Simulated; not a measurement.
# Timings for GaSiH5SO: LDA, CCSD(T) and more

GaSiH5SO (SMILES [OH][Ga]([SiH3])[SH]) has 9 atoms, and is taken here as neutral and with spin multiplicity 1. A run at the CCSD(T)/def2-TZVPP level (233 basis functions) finished in 2.1 min, on 4 threads of an Arm Neoverse V1.

Neighbour distances include: Ga–S 2.21 Å, Ga–Si 2.39 Å, Ga–O 1.79 Å, S–H 1.34 Å. Single points, computed with an electronic-structure code. Each run used 4 threads of an Arm Neoverse V1.

| Method | Basis | Energy (hartree) | Correlation energy (hartree) | HOMO–LUMO gap (eV) | Dipole (D) | Wall time | Notes |
| --- | --- | --- | --- | --- | --- | --- | --- |
| LDA | def2-TZVPP (233 functions) | −2684.76790 | – | 4.31 | – | 1.2 s |  |
| BLYP-D4 | def2-TZVPP (233 functions) | −2690.96138 | – | 4.33 | – | 1.9 s |  |
| B97M-V | def2-TZVPP (233 functions) | −2690.33058 | – | 4.80 | – | 9.0 s |  |
| r²SCAN-D4 | def2-TZVPP (233 functions) | −2690.80012 | – | 4.85 | 0.49 | 5.5 s | also forces |
| HSE06-D4 | def2-TZVPP (233 functions) | −2690.29000 | – | 5.60 | – | 3.7 s |  |
| PBE0-D4 | def2-TZVPP (233 functions) | −2690.30851 | – | 6.37 | – | 3.4 s |  |
| r²SCANh-D4 | def2-TZVPP (233 functions) | −2690.78075 | – | 5.57 | – | 6.0 s |  |
| PBE-QIDH | def2-TZVPP (233 functions) | −2689.78525 | – | – | – | 5.5 s | 20 frozen orbitals |
| MP2 | def2-QZVPP (436 functions) | −2688.75030 | −1.06634 | – | – | 21 s | 20 frozen orbitals |
| RPA@PBE | def2-TZVPP (233 functions) | −2688.82339 | −1.27844 | – | – | 5.5 s | 20 frozen orbitals |
| CCSD(T) | def2-TZVPP (233 functions) | −2688.46410 | −0.84415 | – | – | 2.1 min | 20 frozen orbitals |

With matching settings and hardware, PBE-QIDH/def2-TZVPP took about 4.4 times as long as LDA/def2-TZVPP, RPA@PBE/def2-TZVPP about 4.4 times and CCSD(T)/def2-TZVPP about 100 times. No ratio to LDA/def2-TZVPP is drawn for r²SCAN-D4/def2-TZVPP or MP2/def2-QZVPP, since the runs differ in settings.

The CCSD(T)/def2-TZVPP run was launched with `dft run in.yaml --threads 4 --pin off --events-out ev --progress --plain --max-ram 10444MiB`.

Each time is the wall time of a single run on a host shared with other jobs, which makes it rough. The times of the program are those of a development build of December 2026. Unless noted, its times include a search for a lower state from other starts. Results belong to these settings; their convergence is not shown here.
